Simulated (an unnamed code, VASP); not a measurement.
# Fe2AlSi: PBE and r²SCAN

The system is a crystal of composition Fe2AlSi. A relaxation of cell and atoms at the r²SCAN level (4 atoms, 14×14×14 k mesh) needed 70 s in the unnamed code, on 1 thread of an Arm Neoverse V1.

Starting cell: 4 atoms, space group Fm-3m, edges of 3.962 Å, angles of 60°, 11.00 Å³ per atom. Relaxation of cell and atoms, computed with the unnamed code. Settings: plane waves to 500 eV with PAW; a 14×14×14 k mesh; no spin polarisation. r²SCAN took 70 s on 1 thread of an Arm Neoverse V1. Result: relaxed volume 10.68 Å³/atom, no gap.

The cell is the same as at the start above. Single point, computed with VASP 6.6.1. Settings: plane waves to 600 eV with PAW (Al, Fe, Si); a 6×6×6 k mesh; no spin polarisation; PBE. Result: no gap, pressure 0.2 GPa.

The r²SCAN run was launched with `dft run input.yaml --threads 1 --pin off --max-ram 2560MiB --backend cpu --events-out ev --progress --plain --runs-dir out`.

Times are wall-clock times, each measured once on a shared host, where other jobs can slow it. The times of the unnamed code are those of a development build of December 2026. The results hold for the settings shown, and need not be converged.
